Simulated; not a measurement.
# What PBE and CCSDT(Q) cost for AlSiH3

AlSiH3 has 5 atoms, and is taken here as neutral and with spin multiplicity 5, which need not be its ground state. A run at the CCSDT(Q)/cc-pVTZ level (110 basis functions) took 39 s, on one NVIDIA H100 GPU and 2 threads of an AMD EPYC 7R13 (Zen 3).

Neighbour distances: Al–Si 2.39 Å, Si–H 1.50 Å, Al–H 1.58 to 1.59 Å. Single points, computed with an electronic-structure code.

| Method | Basis | Energy (hartree) | Correlation energy (hartree) | Dipole (D) | Wall time | Hardware | Notes |
| --- | --- | --- | --- | --- | --- | --- | --- |
| LDA | cc-pVTZ (110 functions) | −531.21264 | – | – | 11 s | 1 × NVIDIA H100 + 2 threads, AMD EPYC 7R13 (Zen 3) | unrestricted |
| PBE | cc-pVTZ (110 functions) | −533.17389 | – | – | 3.5 s | 1 × NVIDIA H100 + 2 threads, AMD EPYC 7R13 (Zen 3) | unrestricted |
| r²SCAN | cc-pVTZ (110 functions) | −533.41314 | – | 1.79 | 12 s | 1 × NVIDIA H100 + 2 threads, AMD EPYC 7R13 (Zen 3) | unrestricted; also forces |
| HF | cc-pVTZ (110 functions) | −532.36100 | – | – | 6.5 s | 1 thread, AMD EPYC 7R13 (Zen 3) | unrestricted |
| B3LYP | cc-pVTZ (110 functions) | −533.49776 | – | – | 3.9 s | 1 × NVIDIA H100 + 2 threads, AMD EPYC 7R13 (Zen 3) | unrestricted |
| PBE0 | cc-pVTZ (110 functions) | −533.22072 | – | 2.19 | 6.5 s | 1 × NVIDIA H100 + 2 threads, AMD EPYC 7R13 (Zen 3) | unrestricted; also forces |
| ωB97M-V | cc-pVTZ (110 functions) | −533.38785 | – | 3.02 | 3.9 s | 1 × NVIDIA H100 + 2 threads, AMD EPYC 7R13 (Zen 3) | unrestricted; also forces |
| B2PLYP | cc-pVTZ (110 functions) | −533.20334 | – | – | 7.0 s | 1 × NVIDIA H100 + 2 threads, AMD EPYC 7R13 (Zen 3) | 10 frozen orbitals; unrestricted |
| MP2 | cc-pVDZ (51 functions) | −532.46080 | −0.12340 | – | 3.4 s | 1 thread, Arm Neoverse N1 | 10 frozen orbitals; unrestricted; also forces |
| MRCISD+Q(10,8) | STO-3G (21 functions) | −526.04363 | – | – | 2.5 s | 1 thread, Arm Neoverse N1 | frozen core; restricted open-shell; density fitting |
| CCSD(T) | cc-pVTZ (110 functions) | −532.56066 | −0.19965 | – | 11 s | 1 × NVIDIA H100 + 2 threads, AMD EPYC 7R13 (Zen 3) | 10 frozen orbitals; unrestricted; also forces |
| CCSDT(Q) | cc-pVTZ (110 functions) | −532.56343 | −0.20242 | – | 39 s | 1 × NVIDIA H100 + 2 threads, AMD EPYC 7R13 (Zen 3) | 10 frozen orbitals; unrestricted |

No ratio to PBE/cc-pVTZ is drawn for the higher levels, because of different hardware or settings or searches for a lower state. CCSDT(Q)/cc-pVTZ lies 2.77 millihartree below CCSD(T)/cc-pVTZ. The T1 diagnostic reaches 0.062, so coupled cluster is less dependable here than usual. A busy host probably lengthened the run of PBE/cc-pVTZ.

The CCSDT(Q)/cc-pVTZ run was launched with `dft run in.yaml --threads 2 --pin off --events-out ev --progress --plain --max-ram 16896MiB --backend cuda --devices 0, --max-vram 18GiB`.

Each time is the wall time of a single run on a shared host, where other jobs can slow it. Other jobs may have used the GPU too. The times of the program are those of a development build of December 2026. Unless noted, its times include a search for a lower state from other starts. The results hold for the settings shown, and need not be converged.
